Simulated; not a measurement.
# C2H4NaS: results and run times by method

C2H4NaS (SMILES C[CH+][S][Na]) has 8 atoms, and is taken here with a charge of +1 and with spin multiplicity 1. A run at the CCSD(T)/def2-TZVPP level (192 basis functions) finished in 90 s, on 2 threads of an Arm Neoverse V1. Every run below took under five minutes.

Neighbour distances: Na–S 2.73 Å, C–S 1.62 Å, C–C 1.47 Å, C–H 1.09 to 1.10 Å. The geometry need not be a minimum. Single points, computed with an electronic-structure code. Settings: def2-TZVPP (192 functions). Each one ran with 2 threads of an Arm Neoverse V1.

| Method | Energy (hartree) | Correlation energy (hartree) | HOMO–LUMO gap (eV) | Wall time | Notes |
| --- | --- | --- | --- | --- | --- |
| PBE-D4 | −638.55414 | – | – | 3.1 s |  |
| r²SCAN-D4 | −638.84120 | – | – | 6.5 s |  |
| B3LYP-D4 | −638.98830 | – | – | 4.4 s |  |
| PBE0-D4 | −638.61060 | – | 4.88 | 4.0 s |  |
| ωB97M-V | −638.86537 | – | – | 13 s |  |
| CCSD(T) | −638.04856 | −0.73308 | – | 90 s | 8 frozen orbitals |

On like hardware and at like settings, r²SCAN-D4 took about 2.1 times as long as PBE-D4, ωB97M-V about 4.2 times and CCSD(T) about 29 times.

The CCSD(T) run was launched with `dft run in.yaml --threads 2 --pin off --events-out ev --progress --plain --max-ram 4352MiB`.

Each time is the wall time of a single run on a host shared with other jobs, which makes it rough. The times of the program are those of a development build of December 2026. Unless noted, its times include a search for a lower state from other starts. The results hold for the settings shown, and need not be converged.
